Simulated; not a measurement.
# Timings for Cr3SbO3: PBE and r²SCAN

The system is a crystal of composition Cr3SbO3. A run at the r²SCAN level (7 atoms, 6×6×6 k mesh) finished in 3.3 min, on 1 thread of an Intel Xeon Platinum 8259CL (Cascade Lake). Every run below took under ten minutes.

Starting cell: 7 atoms, space group R3m, edges of 4.904 Å, angles of 96.7°, 16.47 Å³ per atom. Relaxation of cell and atoms, run with an electronic-structure code. Further output: populations. Settings: plane waves to 420 eV with PAW; a 6×6×6 k mesh; spin-polarised. PBE took 8.9 min on 1 thread of an Intel Xeon Platinum 8259CL (Cascade Lake). Result: relaxed volume 16.44 Å³/atom, no gap, net moment 9.00 μB.

Another cell: 7 atoms, space group R3m, edges of 4.925 Å, angles of 98.5°, 16.44 Å³ per atom. Single point with forces, stress and populations, run with an electronic-structure code. Settings: plane waves to 500 eV with PAW; a 6×6×6 k mesh; spin-polarised. r²SCAN took 3.3 min on 1 thread of an Intel Xeon Platinum 8259CL (Cascade Lake). Result: no gap, pressure −0.5 GPa, largest force 0.132 eV/Å, net moment 9.00 μB.

The r²SCAN run was launched with `dft run input.yaml --threads 1 --pin off --max-ram 2560MiB --backend cpu --events-out ev --progress --plain --runs-dir out`.

Times are wall-clock times, each measured once on a shared host, where other jobs can slow it. The times of the program are those of a development build of December 2026. With spin, its times can include a search for a lower state. Some runs may not have reached the lowest state. Results belong to these settings; their convergence is not shown here.
